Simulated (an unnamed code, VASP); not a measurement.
# Ag2TlBr3: PBEsol and r²SCAN

The system is a crystal of composition Ag2TlBr3. A relaxation of cell and atoms at the r²SCAN+rVV10 level (6 atoms, 4×4×6 k mesh) took 1.9 min in the unnamed code, on 2 threads of an AMD EPYC (Zen 3).

Starting cell: 6 atoms, space group Cmmm, edges of 7.078, 7.078 and 4.309 Å, angles of 90°, 90° and 123.9°, 29.85 Å³ per atom. Relaxation of cell and atoms, run with the unnamed code. Further output: fields on a grid. Settings: plane waves to 500 eV with PAW; a 4×4×6 k mesh; no spin polarisation. r²SCAN+rVV10 took 1.9 min on 2 threads of an AMD EPYC (Zen 3). Result: relaxed volume 30.47 Å³/atom, gap 0.49 eV.

Starting cell: 6 atoms, space group Cmmm, edges of 7.958, 7.958 and 4.608 Å, angles of 90°, 90° and 142.1°, 29.87 Å³ per atom. Relaxation of cell and atoms, run with VASP 6.6.1. Settings: plane waves to 500 eV with PAW (Ag, Br, Tl_d); a 4×4×4 k mesh; no spin polarisation. PBEsol result: relaxed volume 29.47 Å³/atom, gap 0.83 eV.

The r²SCAN+rVV10 run was launched with `dft run input.yaml --threads 2 --pin off --max-ram 2211MiB --backend cpu --events-out ev --progress --plain --runs-dir out`.

Each time is the wall time of a single run on a shared host, where other jobs can slow it. The times of the unnamed code are those of a development build of December 2026. Gaps are read on the k mesh, which can miss the band edges. The results hold for the settings shown, and need not be converged.
